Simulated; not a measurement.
CO2Te: results and run times by method

CO2Te (SMILES O=C=[O+][Te-]) has 4 atoms, and is taken here as neutral and with spin multiplicity 1. A run at the CCSD(T)/def2-TZVPP level (143 basis functions) needed 2.3 min, on 1 thread of an Intel Xeon at 2.5 GHz (Skylake/Cascade Lake).

Neighbour distances: Te–O 2.39 Å, C–O 1.15 to 1.17 Å. Single points, run with an electronic-structure code. Settings: core potential. Each one ran with 1 thread of an Intel Xeon at 2.5 GHz (Skylake/Cascade Lake).

Method   Basis                       Energy (hartree)  Correlation energy (hartree)  HOMO–LUMO gap (eV)  Dipole (D)  Wall time  Notes
PBE0     def2-TZVPD (176 functions)  −456.42613        –                             2.09                2.25        14 s       also forces
CCSD(T)  def2-TZVPP (143 functions)  −455.70618        −1.04624                      –                   –           2.3 min    7 frozen orbitals

No cost ratio is given, since the runs differ in settings.

The CCSD(T)/def2-TZVPP run was launched with:
    dft run input.yaml --threads 1 --pin off --max-ram 2610MiB --events-out events.jsonl --progress --plain --runs-dir runs

Each time is the wall time of a single run on a host shared with other jobs, which makes it rough. The times of the program are those of a development build of December 2026. Unless noted, its times include a search for a lower state from other starts. The results hold for the settings shown, and need not be converged.
